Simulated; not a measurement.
# C3N6O3W at 5 levels of theory: results, times and hardware

C3N6O3W has 13 atoms, and is taken here with a charge of +1 and with spin multiplicity 2. A run at the PBE0-D4/def2-TZVP level (412 basis functions) finished in 12 s, on one NVIDIA H100 GPU and 2 threads of an AMD EPYC 7R13 (Zen 3). Every run below took under a minute.

Neighbour distances: W–N 2.13 Å, W–C 2.02 Å, N–N 1.13 Å, C–O 1.16 Å. Single points, run with an electronic-structure code. Settings: def2-TZVP (412 functions); unrestricted; no search from other starts; density fitting; core potential. Each run used one NVIDIA H100 GPU and 2 threads of an AMD EPYC 7R13 (Zen 3).

| Method | Energy (hartree) | Wall time | Notes |
| --- | --- | --- | --- |
| BLYP-D4 | −735.72370 | 6.5 s | started from an earlier run |
| PBE-D4 | −735.12887 | 7.0 s | started from an earlier run |
| r²SCAN-D4 | −735.47289 | 6.0 s | started from an earlier run |
| CAM-B3LYP-D4 | −735.43803 | 8.0 s | started from an earlier run |
| PBE0-D4 | −735.01049 | 12 s |  |

No ratio to PBE-D4 is drawn for r²SCAN-D4, CAM-B3LYP-D4 or PBE0-D4, because of different settings or a start from an earlier run.

The PBE0-D4 run was launched with `dft run in.yaml --threads 2 --pin off --events-out ev --progress --plain --max-ram 32768MiB --backend cuda --devices 0, --max-vram 18GiB`.

Times are wall-clock times, each measured once on a host shared with other jobs, which makes it rough. Other jobs may have used the GPU too. The times of the program are those of a development build of December 2026. The results hold for the settings shown, and need not be converged.
